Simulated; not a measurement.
# The cost of calculations on C4HF

C4HF (SMILES [C]=C=C=CF) has 6 atoms, and is taken here as neutral and with spin multiplicity 1. A run at the CCSD(T)/def2-TZVP level (161 basis functions) finished in 30 s, on 2 threads of an Intel Xeon at 2.7 GHz.

Neighbour distances: C–F 1.32 Å, C–C 1.29 to 1.32 Å, C–H 1.10 Å. Single points, run with an electronic-structure code. Each run used 2 threads of an Intel Xeon at 2.7 GHz.
- PBE0 (def2-TZVPD, 197 functions; also forces): 3.9 s; energy −252.44742 hartree, HOMO–LUMO gap 3.20 eV, dipole 3.59 D
- CCSD(T) (def2-TZVP, 161 functions; 5 frozen orbitals): 30 s; energy −252.24102 hartree, correlation energy −0.87754 hartree

No cost ratio is given, since the runs differ in settings.

Another geometry was used too. Neighbour distances: C–F 1.34 Å, C–C 1.28 to 1.30 Å, C–H 1.08 Å. Single point, computed with an electronic-structure code. Settings: def2-SVP (75 functions); no search from other starts. r²SCAN-D4 took 0.81 s on 2 threads of an Intel Xeon at 2.7 GHz. Result: energy −252.30251 hartree.

The CCSD(T)/def2-TZVP run was launched with `dft run input.yaml --threads 2 --pin off --max-ram 4350MiB --events-out events.jsonl --progress --plain --runs-dir runs`.

Times are wall-clock times, each measured once on a host shared with other jobs, which makes it rough. The times of the program are those of a development build of December 2026. Unless noted, its times include a search for a lower state from other starts. The results hold for the settings shown, and need not be converged.
